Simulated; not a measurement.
# How long does CCSD(T) take for C2H5FOSi?

C2H5FOSi (SMILES O=CC[SiH2]F) has 10 atoms, and is taken here as neutral and with spin multiplicity 1. A run at the CCSD(T)/def2-SVP level (99 basis functions) finished in 4.2 s, on 2 threads of an Intel Xeon Platinum 8559C (Emerald Rapids). Every run below took under ten seconds.

Neighbour distances include: Si–F 1.63 Å, Si–C 1.89 Å, C–O 1.21 Å, C–C 1.51 Å. Single points, computed with an electronic-structure code. Each run used 2 threads of an Intel Xeon Platinum 8559C (Emerald Rapids).

| Method | Basis | Energy (hartree) | Correlation energy (hartree) | Wall time | Notes |
| --- | --- | --- | --- | --- | --- |
| MP2 | def2-TZVPP (236 functions) | −542.99085 | −0.92903 | 3.6 s | 9 frozen orbitals |
| CCSD(T) | def2-SVP (99 functions) | −542.43738 | −0.79295 | 4.2 s | 9 frozen orbitals |

No ratio is drawn from the two times, since the runs differ in settings.

Another geometry was used too. Neighbour distances include: Si–F 1.61 Å, Si–C 1.91 Å, C–O 1.20 Å, C–C 1.48 Å. Single point, computed with an electronic-structure code. Settings: def2-SVP (99 functions); no search from other starts. r²SCAN-D4 took 0.88 s on 2 threads of an Intel Xeon Platinum 8559C (Emerald Rapids). Result: energy −543.38184 hartree.

The CCSD(T)/def2-SVP run was launched with `dft run input.yaml --threads 2 --pin off --max-ram 4350MiB --events-out events.jsonl --progress --plain --runs-dir runs`.

Each time is the wall time of a single run on a shared host, where other jobs can slow it. The program was a development build of December 2026, and later builds may differ in speed. Unless noted, its times include a search for a lower state from other starts. Results belong to these settings; their convergence is not shown here.
